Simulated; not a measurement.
# What PBE and B3LYP cost for C7HN

C7HN (SMILES C#CC#CC#CC#[N+]) has 9 atoms, and is taken here with a charge of +1 and with spin multiplicity 2. A geometry optimisation at the B3LYP-D4/def2-TZVPP level (262 basis functions) took 7.3 min, on 4 threads of an Intel Xeon at 2.5 GHz (Skylake/Cascade Lake).

Neighbour distances at the start: C–N 1.19 Å, C–C 1.25 to 1.35 Å, C–H 1.09 Å. Geometry optimisations, run with an electronic-structure code. Settings: unrestricted. Each one ran with 4 threads of an Intel Xeon at 2.5 GHz (Skylake/Cascade Lake).

| Method | Basis | Energy (hartree) | Wall time |
| --- | --- | --- | --- |
| PBE-D4 | def2-SVP (117 functions) | −320.93842 | 66 s |
| r²SCAN-D4 | def2-TZVPP (262 functions) | −321.48405 | 8.6 min |
| HF | 6-31G* (122 functions) | −319.60889 | 5.2 min |
| B3LYP-D4 | def2-TZVPP (262 functions) | −321.67971 | 7.3 min |
| PBE0-D4 | def2-TZVPP (262 functions) | −321.26606 | 10 min |

No ratio to PBE-D4/def2-SVP is drawn for r²SCAN-D4/def2-TZVPP, B3LYP-D4/def2-TZVPP or PBE0-D4/def2-TZVPP, since the runs differ in settings. ⟨S²⟩ of the unrestricted determinant reaches 2.40, against 0.75 for a pure spin state.

The B3LYP-D4/def2-TZVPP run was launched with `dft run input.yaml --threads 4 --pin off --max-ram 10240MiB --backend cpu --events-out ev --progress --plain --runs-dir out`.

Times are wall-clock times, each measured once on a shared host, where other jobs can slow it. The times of the program are those of a development build of December 2026. Unless noted, its times include a search for a lower state from other starts. The results hold for the settings shown, and need not be converged.
